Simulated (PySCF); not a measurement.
# What OLYP and PBE0 cost for C6H9

C6H9 (SMILES C#CC[C+](C)C) has 15 atoms, and is taken here with a charge of +1 and with spin multiplicity 1. A TDDFT calculation at the PBE0/def2-SVPD level (192 basis functions) finished in 13 s in PySCF, on 1 thread of an AMD EPYC 9R45 (Zen 5). Every run below took under a minute.

Neighbour distances: C–C 1.20 to 1.46 Å, C–H 1.05 to 1.10 Å. TDDFT calculations with polarisability, computed with PySCF 2.14.0 (with in-house routines). Settings: density fitting.
- OLYP (6-31G, 72 functions; 1 singlet and 2 triplets): 14 s on 1 thread of an Arm Neoverse N1; lowest singlet excitation 1.95 eV, HOMO–LUMO gap 1.84 eV
- PBE0 (def2-SVPD, 192 functions; 6 singlets and 2 triplets; also fields on a grid): 13 s on 1 thread of an AMD EPYC 9R45 (Zen 5); lowest singlet excitation 2.82 eV, HOMO–LUMO gap 3.93 eV

No cost ratio is given, since the runs differ in hardware and settings.

Times are wall-clock times, each measured once on a shared host, where other jobs can slow it. The results hold for the settings shown, and need not be converged.
